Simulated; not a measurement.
# C4H6Be at 2 levels of theory: results, times and hardware

C4H6Be has 11 atoms, and is taken here as neutral and with spin multiplicity 1. A run at the r²SCAN-D4/def2-SVP level (95 basis functions) took 0.72 s, on 2 threads of an Intel Xeon 6975P-C (Granite Rapids). Every run below took under ten seconds.

Neighbour distances: C–C 1.32 to 1.52 Å, Be–C 1.67 to 2.02 Å, C–H 1.08 Å, Be–H 1.28 Å. Single points, computed with an electronic-structure code. Hardware for each run: 2 threads of an Intel Xeon 6975P-C (Granite Rapids).
- r²SCAN-D4 (def2-SVP, 95 functions; no search from other starts): 0.72 s; energy −170.44878 hartree
- HF (STO-3G, 31 functions): 0.10 s; energy −167.44038 hartree

No ratio is drawn from the two times, since the runs differ in settings.

The r²SCAN-D4/def2-SVP run was launched with `dft run input.yaml --threads 2 --pin off --max-ram 4350MiB --events-out events.jsonl --progress --plain --runs-dir runs`.

Each time is the wall time of a single run on a shared host, where other jobs can slow it. The times of the program are those of a development build of December 2026. Unless noted, its times include a search for a lower state from other starts. Results belong to these settings; their convergence is not shown here.
